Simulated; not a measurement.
# Rb2Cl2: results and run times by method

Rb2Cl2 has 4 atoms, and is taken here as neutral and with spin multiplicity 3, which need not be its ground state. A run at the RPA@PBE/def2-TZVP level (140 basis functions) needed 5.5 s, on 4 threads of an Arm Neoverse V1, building on an earlier run.

Neighbour distances: Rb–Cl 3.25 Å. Single points, computed with an electronic-structure code. Settings: unrestricted; no search from other starts. Each run used 4 threads of an Arm Neoverse V1.

| Method | Basis | Energy (hartree) | Correlation energy (hartree) | Wall time | Notes |
| --- | --- | --- | --- | --- | --- |
| BLYP-D4 | def2-TZVP (140 functions) | −968.63468 | – | 4.1 s | core potential; started from an earlier run |
| PBE-D4 | def2-TZVP (140 functions) | −968.31780 | – | 4.1 s | core potential; started from an earlier run |
| B97M-V | def2-TZVP (140 functions) | −968.49396 | – | 16 s | core potential; started from an earlier run |
| r²SCAN-D4 | def2-TZVP (140 functions) | −968.65903 | – | 8.0 s | core potential; started from an earlier run |
| HF | STO-3G (62 functions) | −6724.51185 | – | 1.1 s |  |
| LC-ωPBE | def2-TZVP (140 functions) | −968.46987 | – | 11 s | core potential; started from an earlier run |
| PBE0-D4 | def2-TZVP (140 functions) | −968.38184 | – | 5.5 s | core potential; started from an earlier run |
| ωB97X-V | def2-TZVP (140 functions) | −968.51836 | – | 61 s | core potential; started from an earlier run |
| B2PLYP | def2-TZVP (140 functions) | −968.25371 | – | 6.0 s | 10 frozen orbitals; core potential; started from an earlier run |
| RPA@PBE | def2-TZVP (140 functions) | −967.54487 | −0.88235 | 5.5 s | 10 frozen orbitals; core potential; started from an earlier run |

No ratio to PBE-D4/def2-TZVP is drawn for the higher levels, because of a start from an earlier run.

The RPA@PBE/def2-TZVP run was launched with `dft run in.yaml --threads 4 --pin off --events-out ev --progress --plain --max-ram 3916MiB`.

Each time is the wall time of a single run on a shared host, where other jobs can slow it. The times of the program are those of a development build of December 2026. Results belong to these settings; their convergence is not shown here.
